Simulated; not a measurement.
# AsS3: results and run times by method

AsS3 has 4 atoms, and is taken here as neutral and with spin multiplicity 2. A run at the CCSD(T)/def2-TZVP level (159 basis functions) finished in 1.7 min, on 4 threads of an Arm Neoverse V1, building on an earlier run. Every run below took under five minutes.

Neighbour distances: As–S 2.19 Å, S–S 1.95 to 2.23 Å. Single points, computed with an electronic-structure code. Settings: def2-TZVP (159 functions); unrestricted; no search from other starts; started from an earlier run. Each run used 4 threads of an Arm Neoverse V1.
- PBE-D4 (also forces): 2.8 s; energy −3429.65084 hartree, dipole 1.93 D
- revPBE-D4: 2.5 s; energy −3430.10822 hartree
- r²SCAN-D4: 7.0 s; energy −3430.38870 hartree
- HSE06-D4: 3.9 s; energy −3429.76940 hartree
- PBE0-D4: 4.4 s; energy −3429.78799 hartree
- CCSD(T) (24 frozen orbitals): 1.7 min; energy −3427.61432 hartree, correlation energy −0.79277 hartree

No ratio to PBE-D4 is drawn for the higher levels, since the runs differ in settings. ⟨S²⟩ of the unrestricted determinant reaches 1.81, against 0.75 for a pure spin state.

The CCSD(T) run was launched with `dft run in.yaml --threads 4 --pin off --events-out ev --progress --plain --max-ram 3916MiB`.

Each time is the wall time of a single run on a host shared with other jobs, which makes it rough. The program was a development build of December 2026, and later builds may differ in speed. The results hold for the settings shown, and need not be converged.
